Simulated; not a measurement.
The cost of calculations on B7NH8

B7NH8 has 16 atoms, and is taken here with a charge of −2 and with spin multiplicity 3, which need not be its ground state. A run at the PBE0-D4/def2-TZVPD level (368 basis functions) took 2.1 min, on 4 threads of an Intel Xeon at 2.7 GHz. Every run below took under five minutes.

Neighbour distances: B–N 1.54 Å, B–B 1.67 to 1.85 Å, N–H 1.03 Å, B–H 1.23 Å. Single points, computed with an electronic-structure code. Settings: def2-TZVPD (368 functions); unrestricted; no search from other starts. Each run used 4 threads of an Intel Xeon at 2.7 GHz.

Method     Energy (hartree)  Wall time  Notes
PBE-D4     −233.20778        72 s       started from an earlier run
r²SCAN-D4  −233.40009        89 s       started from an earlier run
PBE0-D4    −233.24871        2.1 min

No ratio to PBE-D4 is drawn for r²SCAN-D4 or PBE0-D4, because of different settings or a start from an earlier run. The highest filled level lies above zero in at least one run, where the extra charge is then held only by the finite basis.

The PBE0-D4 run was launched with:
    dft run in.yaml --threads 4 --pin off --events-out ev --progress --plain --max-ram 4787MiB

Each time is the wall time of a single run on a host shared with other jobs, which makes it rough. The program was a development build of December 2026, and later builds may differ in speed. Results belong to these settings; their convergence is not shown here.
